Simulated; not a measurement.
# C4H4FNS: results and run times by method

C4H4FNS (SMILES Cc1nscc1F) has 11 atoms, and is taken here as neutral and with spin multiplicity 3, which need not be its ground state. A run at the PBE0/def2-SVPD level (182 basis functions) took 37 s, on 2 threads of an Intel Xeon at 2.7 GHz. Every run below took under a minute.

Neighbour distances include: N–S 1.66 Å, C–S 1.71 Å, C–F 1.33 Å, C–N 1.31 Å. Single point, run with an electronic-structure code. Settings: def2-SVPD (182 functions); unrestricted. PBE0 took 37 s on 2 threads of an Intel Xeon at 2.7 GHz. Result: energy −706.64591 hartree.

Another geometry was used too. Neighbour distances include: N–S 1.63 Å, C–S 1.71 Å, C–F 1.34 Å, C–N 1.31 Å. Single point, computed with an electronic-structure code. Settings: def2-SVP (122 functions); unrestricted; no search from other starts. r²SCAN-D4 took 6.3 s on 2 threads of an Intel Xeon at 2.7 GHz. Result: energy −706.90549 hartree.

The PBE0/def2-SVPD run was launched with `dft run input.yaml --threads 2 --pin off --max-ram 4350MiB --events-out events.jsonl --progress --plain --runs-dir runs`.

Each time is the wall time of a single run on a shared host, where other jobs can slow it. The program was a development build of December 2026, and later builds may differ in speed. Unless noted, its times include a search for a lower state from other starts. Results belong to these settings; their convergence is not shown here.
